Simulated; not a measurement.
How long does r²SCAN take for C4H7Al?

C4H7Al has 12 atoms, and is taken here with a charge of +1 and with spin multiplicity 2. A run at the r²SCAN/6-31G* level (88 basis functions) finished in 11 s, on 4 threads of an Arm Neoverse V1. Every run below took under a minute.

Neighbour distances: Al–C 1.92 to 1.95 Å, C–C 1.21 Å, C–H 1.07 to 1.10 Å. Single point, run with an electronic-structure code. Settings: pcseg-2 (252 functions); restricted open-shell; density fitting. SVWN5 took 8.5 s on 4 threads of an Arm Neoverse V1. Result: energy −396.21849 hartree.

Another geometry was used too. Neighbour distances: Al–C 1.84 to 2.08 Å, C–C 1.13 Å, C–H 0.83 to 1.30 Å. The geometry need not be a minimum. Single point, run with an electronic-structure code. Settings: 6-31G* (88 functions); restricted open-shell. r²SCAN took 11 s on 4 threads of an Arm Neoverse V1. Result: energy −398.38511 hartree.

The r²SCAN/6-31G* run was launched with:
    dft run in.yaml --threads 4 --pin off --events-out ev --progress --plain --max-ram 10444MiB

Times are wall-clock times, each measured once on a host shared with other jobs, which makes it rough. The times of the program are those of a development build of December 2026. Unless noted, its times include a search for a lower state from other starts. The results hold for the settings shown, and need not be converged.
